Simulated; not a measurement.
# Timings for C4H6BNO2: r²SCAN, CCSD(T) and more

C4H6BNO2 (SMILES OB(O)c1cc[nH]c1) has 14 atoms, and is taken here as neutral and with spin multiplicity 1. A run at the CCSD(T)/def2-SVP level (142 basis functions) finished in 35 s, on 4 threads of an Arm Neoverse V1. Every run below took under a minute.

Neighbour distances include: C–N 1.37 to 1.38 Å, B–O 1.37 to 1.38 Å, C–C 1.38 to 1.44 Å, B–C 1.54 Å. Single points, run with an electronic-structure code. Each run used 4 threads of an Arm Neoverse V1.

| Method | Basis | Energy (hartree) | Correlation energy (hartree) | Wall time | Notes |
| --- | --- | --- | --- | --- | --- |
| MP2 | def2-TZVPP (332 functions) | −385.50143 | −1.40938 | 8.7 s | 8 frozen orbitals |
| CCSD(T) | def2-SVP (142 functions) | −384.86684 | −1.21751 | 35 s | 8 frozen orbitals |

No ratio is drawn from the two times, since the runs differ in settings.

Another geometry was used too. Neighbour distances include: C–N 1.35 to 1.36 Å, B–O 1.36 Å, C–C 1.36 to 1.42 Å, B–C 1.55 Å. Single point, computed with an electronic-structure code. Settings: def2-SVP (142 functions); no search from other starts. r²SCAN-D4 took 1.9 s on 4 threads of an Arm Neoverse V1. Result: energy −385.70379 hartree.

The CCSD(T)/def2-SVP run was launched with `dft run input.yaml --threads 4 --pin off --max-ram 7830MiB --events-out events.jsonl --progress --plain --runs-dir runs`.

Times are wall-clock times, each measured once on a host shared with other jobs, which makes it rough. The times of the program are those of a development build of December 2026. Unless noted, its times include a search for a lower state from other starts. Results belong to these settings; their convergence is not shown here.
